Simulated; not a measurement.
# The cost of calculations on Au15

The system is a supercell of composition Au15. A run at the r²SCAN level (15 atoms, 3×3×3 k mesh) took 22 s, on 8 threads of an Intel Xeon Platinum 8259CL (Cascade Lake). Every run below took under five minutes.

Cell: 15 atoms, edges of 7.203 Å, angles of 109.5°, 19.18 Å³ per atom. Single points with forces, run with an electronic-structure code. Settings: no spin polarisation.
- PBE (plane waves to 420 eV with PAW (an earlier set); 6×6×6 mesh): 75 s on 8 threads of an Intel Xeon Platinum 8259CL (Cascade Lake); no gap, largest force 0.010 eV/Å
- r²SCAN (plane waves to 500 eV with PAW (an earlier set); 3×3×3 mesh): 22 s on 8 threads of an Intel Xeon Platinum 8259CL (Cascade Lake); no gap, largest force 0.026 eV/Å
- r²SCAN (plane waves to 500 eV with PAW (an earlier set); 3×3×3 mesh): 22 s on one NVIDIA H100 GPU and 2 threads of an AMD EPYC 7R13 (Zen 3); no gap, largest force 0.026 eV/Å

No ratio to PBE is drawn for r²SCAN (CPU) or r²SCAN (GPU), since the runs differ in hardware or settings.

The r²SCAN (CPU) run was launched with `dft run input.yaml --threads 8 --pin off --max-ram 18841MiB --backend cpu --events-out ev --progress --plain --runs-dir out`.

Each time is the wall time of a single run on a shared host, where other jobs can slow it. Other jobs may have used the GPU too. The times of the program are those of a development build of December 2026. Results belong to these settings; their convergence is not shown here.
